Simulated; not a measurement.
# How long does CCSD(T) take for Cs2I2?

Cs2I2 has 4 atoms, and is taken here with a charge of −1 and with spin multiplicity 4, which need not be its ground state. A run at the CCSD(T)/def2-SVPD level (124 basis functions) took 46 s, on 4 threads of an Arm Neoverse V1, building on an earlier run. Every run below took under a minute.

Neighbour distances: Cs–I 3.96 Å, I–I 3.30 Å. Single points, computed with an electronic-structure code. Settings: unrestricted; no search from other starts; core potential; started from an earlier run. Hardware for each run: 4 threads of an Arm Neoverse V1.

| Method | Basis | Energy (hartree) | Correlation energy (hartree) | Wall time | Notes |
| --- | --- | --- | --- | --- | --- |
| PBE-D4 | def2-TZVPD (182 functions) | −635.85317 | – | 6.5 s |  |
| r²SCAN-D4 | def2-TZVPD (182 functions) | −636.11260 | – | 15 s |  |
| HF | def2-TZVPD (182 functions) | −633.18046 | – | 9.0 s |  |
| HSE06-D4 | def2-TZVPD (182 functions) | −635.88365 | – | 10 s |  |
| LC-ωPBE | def2-TZVPD (182 functions) | −635.96934 | – | 15 s |  |
| PBE0-D4 | def2-TZVPD (182 functions) | −635.88937 | – | 10 s |  |
| MP2 | def2-TZVPD (182 functions) | −634.39008 | −1.20959 | 6.5 s | 8 frozen orbitals |
| RPA@PBE | def2-TZVPD (182 functions) | −634.73576 | −1.58590 | 13 s | 8 frozen orbitals |
| CCSD(T) | def2-SVPD (124 functions) | −633.53986 | −0.37180 | 46 s | 8 frozen orbitals |

No ratio to PBE-D4/def2-TZVPD is drawn for the higher levels, because of different settings or a start from an earlier run. The highest filled level lies above zero in at least one run, where the extra charge is then held only by the finite basis.

The CCSD(T)/def2-SVPD run was launched with `dft run in.yaml --threads 4 --pin off --events-out ev --progress --plain --max-ram 3916MiB`.

Times are wall-clock times, each measured once on a shared host, where other jobs can slow it. The program was a development build of December 2026, and later builds may differ in speed. Results belong to these settings; their convergence is not shown here.
